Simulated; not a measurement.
What HF and r²SCAN cost for AlSiH2OBrF

AlSiH2OBrF has 7 atoms, and is taken here with a charge of +1 and with spin multiplicity 1. A run at the r²SCAN-D4/def2-SVP level (106 basis functions) needed 1.2 s, on 2 threads of an Intel Xeon Platinum 8375C (Ice Lake).

Neighbour distances include: Al–F 1.63 Å, Si–O 1.54 Å, Al–O 1.76 Å, Br–H 1.40 Å. No bond of normal length joins AlSiHOF and HBr, which come within 3.13 Å. Single points, computed with an electronic-structure code. Each one ran with 2 threads of an Intel Xeon Platinum 8375C (Ice Lake).

Method     Basis                     Energy (hartree)  HOMO–LUMO gap (eV)  Wall time  Notes
r²SCAN-D4  def2-SVP (106 functions)  −3281.45580       3.94                1.2 s      no search from other starts
HF         STO-3G (48 functions)     −3242.29793       –                   0.26 s

No ratio is drawn from the two times, since the runs differ in settings.

The r²SCAN-D4/def2-SVP run was launched with:
    dft run input.yaml --threads 2 --pin off --max-ram 4350MiB --events-out events.jsonl --progress --plain --runs-dir runs

Each time is the wall time of a single run on a host shared with other jobs, which makes it rough. The program was a development build of December 2026, and later builds may differ in speed. Unless noted, its times include a search for a lower state from other starts. The results hold for the settings shown, and need not be converged.
